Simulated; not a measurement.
# Timings for C3H3Li: PBE, CCSD(T) and more

C3H3Li (SMILES [Li][C]#CC) has 7 atoms, and is taken here as neutral and with spin multiplicity 1. A run at the CCSD(T)/def2-TZVPP level (154 basis functions) finished in 18 s, on 2 threads of an Arm Neoverse V2. Every run below took under a minute.

Neighbour distances: C–C 1.22 to 1.45 Å, Li–C 1.88 Å, C–H 1.09 Å. Single points, computed with an electronic-structure code. Settings: def2-TZVPP (154 functions). Hardware for each run: 2 threads of an Arm Neoverse V2.

| Method | Energy (hartree) | Correlation energy (hartree) | HOMO–LUMO gap (eV) | Wall time | Notes |
| --- | --- | --- | --- | --- | --- |
| PBE-D4 | −123.44357 | – | – | 1.2 s |  |
| r²SCAN-D4 | −123.54515 | – | – | 2.6 s |  |
| B3LYP-D4 | −123.64409 | – | – | 1.9 s |  |
| PBE0-D4 | −123.45809 | – | 4.85 | 1.6 s |  |
| ωB97M-V | −123.56458 | – | – | 5.5 s |  |
| CCSD(T) | −123.34822 | −0.56333 | – | 18 s | 3 frozen orbitals |

At the same numerical settings on the same kind of machine, r²SCAN-D4 took about 2.2 times as long as PBE-D4, ωB97M-V about 4.6 times and CCSD(T) about 15 times.

The CCSD(T) run was launched with `dft run in.yaml --threads 2 --pin off --events-out ev --progress --plain --max-ram 4352MiB`.

Each time is the wall time of a single run on a shared host, where other jobs can slow it. The program was a development build of December 2026, and later builds may differ in speed. Unless noted, its times include a search for a lower state from other starts. Results belong to these settings; their convergence is not shown here.
